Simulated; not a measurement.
How long does CCSD(T) take for Ag2H?

Ag2H has 3 atoms, and is taken here as neutral and with spin multiplicity 4, which need not be its ground state. A run at the CCSD(T)/def2-TZVPP level (126 basis functions) finished in 19 s, on 4 threads of an Arm Neoverse V2, building on an earlier run. Every run below took under a minute.

Neighbour distances: Ag–Ag 2.92 Å, Ag–H 1.89 Å. Single points, computed with an electronic-structure code. Settings: unrestricted; core potential; started from an earlier run. Each run used 4 threads of an Arm Neoverse V2.

Method        Basis                       Energy (hartree)  Correlation energy (hartree)  Wall time  Notes
PBE-D4        def2-TZVP (86 functions)    −294.46889        –                             1.1 s      no search from other starts
revPBE-D4     def2-TZVP (86 functions)    −294.56982        –                             1.1 s      no search from other starts
r²SCAN-D4     def2-TZVP (86 functions)    −294.54199        –                             2.8 s      no search from other starts
HF            def2-TZVP (86 functions)    −292.67427        –                             0.80 s     no search from other starts
B3LYP-D4      def2-TZVP (86 functions)    −294.54977        –                             1.9 s      no search from other starts
CAM-B3LYP-D4  def2-TZVP (86 functions)    −294.36132        –                             1.7 s      no search from other starts
PBE0-D4       def2-TZVP (86 functions)    −294.42230        –                             1.8 s
PBE-QIDH      def2-TZVP (86 functions)    −294.15537        –                             2.0 s      no frozen orbitals; no search from other starts
MP2           def2-TZVP (86 functions)    −293.61995        −0.94568                      0.60 s     no frozen orbitals; no search from other starts
RPA@PBE       def2-TZVP (86 functions)    −293.89946        −1.28486                      1.8 s      no frozen orbitals; no search from other starts
CCSD(T)       def2-TZVPP (126 functions)  −293.99870        −1.32200                      19 s       no frozen orbitals; no search from other starts

No ratio to PBE-D4/def2-TZVP is drawn for the higher levels, because of different settings or a start from an earlier run.

The CCSD(T)/def2-TZVPP run was launched with:
    dft run in.yaml --threads 4 --pin off --events-out ev --progress --plain --max-ram 3916MiB

Times are wall-clock times, each measured once on a host shared with other jobs, which makes it rough. The times of the program are those of a development build of December 2026. Unless noted, its times include a search for a lower state from other starts. Results belong to these settings; their convergence is not shown here.
